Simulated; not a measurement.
BSi2H6OF: results and run times by method

BSi2H6OF (SMILES B[SiH2]O[SiH2]F) has 11 atoms, and is taken here as neutral and with spin multiplicity 1. A run at the CCSD(T)/def2-TZVPP level (261 basis functions) took 2.5 min, on 4 threads of an Arm Neoverse V2.

Neighbour distances include: Si–F 1.60 Å, Si–O 1.62 to 1.65 Å, B–Si 2.00 Å, Si–H 1.48 to 1.49 Å. Single points, computed with an electronic-structure code. Each run used 4 threads of an Arm Neoverse V2.

Method     Basis                       Energy (hartree)  Correlation energy (hartree)  HOMO–LUMO gap (eV)  Dipole (D)  Wall time  Notes
PBE-D4     def2-TZVPP (261 functions)  −782.19739        –                             3.31                1.06        2.8 s      also forces
r²SCAN-D4  def2-TZVPP (261 functions)  −782.57913        –                             3.94                1.08        4.6 s      also forces
PBE0-D4    def2-TZVPP (261 functions)  −782.26938        –                             5.61                –           2.9 s
ωB97M-V    def2-TZVPP (261 functions)  −782.61698        –                             9.78                1.10        11 s       also forces
ωB97X-V    def2-TZVPP (261 functions)  −782.57516        –                             10.23               –           7.0 s
B2PLYP     def2-TZVPP (261 functions)  −782.36174        –                             –                   –           5.0 s      13 frozen orbitals
MP2        def2-QZVPP (491 functions)  −781.51166        −0.88992                      –                   –           21 s       13 frozen orbitals
CCSD(T)    def2-TZVPP (261 functions)  −781.49036        −0.89777                      –                   –           2.5 min    13 frozen orbitals

With matching settings and hardware, r²SCAN-D4/def2-TZVPP took about 1.6 times as long as PBE-D4/def2-TZVPP, and ωB97M-V/def2-TZVPP about 3.7 times. No ratio to PBE-D4/def2-TZVPP is drawn for the other higher levels, since the runs differ in settings.

The CCSD(T)/def2-TZVPP run was launched with:
    dft run in.yaml --threads 4 --pin off --events-out ev --progress --plain --max-ram 10444MiB

Each time is the wall time of a single run on a shared host, where other jobs can slow it. The program was a development build of December 2026, and later builds may differ in speed. Unless noted, its times include a search for a lower state from other starts. The results hold for the settings shown, and need not be converged.
